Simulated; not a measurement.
# The cost of calculations on BGeNH

BGeNH has 4 atoms, and is taken here as neutral and with spin multiplicity 4, which need not be its ground state. A run at the CCSDT(Q)/cc-pVDZ level (60 basis functions) finished in 83 s, on 1 thread of an Intel Xeon 6975P-C (Granite Rapids). Every run below took under five minutes.

Neighbour distances: Ge–N 1.70 Å, B–Ge 2.17 Å, N–H 1.02 Å. Single points, run with an electronic-structure code. Hardware for each run: 1 thread of an Intel Xeon 6975P-C (Granite Rapids).

| Method | Basis | Energy (hartree) | Correlation energy (hartree) | Dipole (D) | Wall time | Notes |
| --- | --- | --- | --- | --- | --- | --- |
| LDA | cc-pVDZ (60 functions) | −2153.04869 | – | – | 2.2 s | unrestricted |
| PBE | cc-pVDZ (60 functions) | −2156.53199 | – | – | 5.5 s | unrestricted |
| r²SCAN | cc-pVDZ (60 functions) | −2156.89529 | – | 1.43 | 6.5 s | unrestricted; also forces |
| HF | cc-pVDZ (60 functions) | −2154.85194 | – | – | 4.9 s | unrestricted |
| B3LYP | cc-pVDZ (60 functions) | −2156.98897 | – | – | 2.2 s | unrestricted |
| HSE06 | cc-pVDZ (60 functions) | −2156.57756 | – | – | 2.1 s | unrestricted |
| ωB97M-V | cc-pVDZ (60 functions) | −2156.78644 | – | 1.25 | 9.0 s | unrestricted; also forces |
| B2PLYP | cc-pVDZ (60 functions) | −2156.43997 | – | – | 5.5 s | 16 frozen orbitals; unrestricted |
| MP2 | 6-31G (49 functions) | −2154.89348 | −0.38147 | – | 5.5 s | no frozen orbitals; unrestricted |
| RPA@PBE | cc-pVDZ (60 functions) | −2155.30527 | −0.50959 | – | 7.0 s | 16 frozen orbitals; unrestricted |
| CCSDT(Q) | cc-pVDZ (60 functions) | −2155.17480 | −0.33705 | – | 83 s | 16 frozen orbitals; restricted open-shell |

No ratio to PBE/cc-pVDZ is drawn for the higher levels, because of different settings or searches for a lower state. ⟨S²⟩ of the unrestricted determinant reaches 3.91, against 3.75 for a pure spin state. The T1 diagnostic reaches 0.099, so coupled cluster is less dependable here than usual.

The CCSDT(Q)/cc-pVDZ run was launched with `dft run in.yaml --threads 1 --pin off --events-out ev --progress --plain --max-ram 2393MiB`.

Times are wall-clock times, each measured once on a host shared with other jobs, which makes it rough. The program was a development build of December 2026, and later builds may differ in speed. Unless noted, its times include a search for a lower state from other starts. Results belong to these settings; their convergence is not shown here.
